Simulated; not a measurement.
# LaP5: results and run times by method

The system is a crystal of composition LaP5. A run at the r²SCAN level (12 atoms, 6×6×6 k mesh) took 1.7 min, on 1 thread of an Intel Xeon at 2.5 GHz (Skylake/Cascade Lake). Every run below took under five minutes.

Cell: 12 atoms, space group F-43m, edges of 7.516 Å, angles of 60°, 25.02 Å³ per atom. Single points with forces and stress, computed with an electronic-structure code. Settings: no spin polarisation. Hardware for each run: 1 thread of an Intel Xeon at 2.5 GHz (Skylake/Cascade Lake).
- PBE (plane waves to 420 eV with PAW; 2×2×2 mesh): 8.5 s; gap 0.80 eV, pressure 0.7 GPa, largest force 0.113 eV/Å
- r²SCAN (plane waves to 500 eV with PAW; 6×6×6 mesh): 1.7 min; gap 0.90 eV, pressure −0.9 GPa, largest force 0.269 eV/Å

No cost ratio is given, since the runs differ in settings.

The r²SCAN run was launched with `dft run input.yaml --threads 1 --pin off --max-ram 2560MiB --backend cpu --events-out ev --progress --plain --runs-dir out`.

Times are wall-clock times, each measured once on a shared host, where other jobs can slow it. The times of the program are those of a development build of December 2026. Gaps are read on the k mesh, which can miss the band edges. Results belong to these settings; their convergence is not shown here.
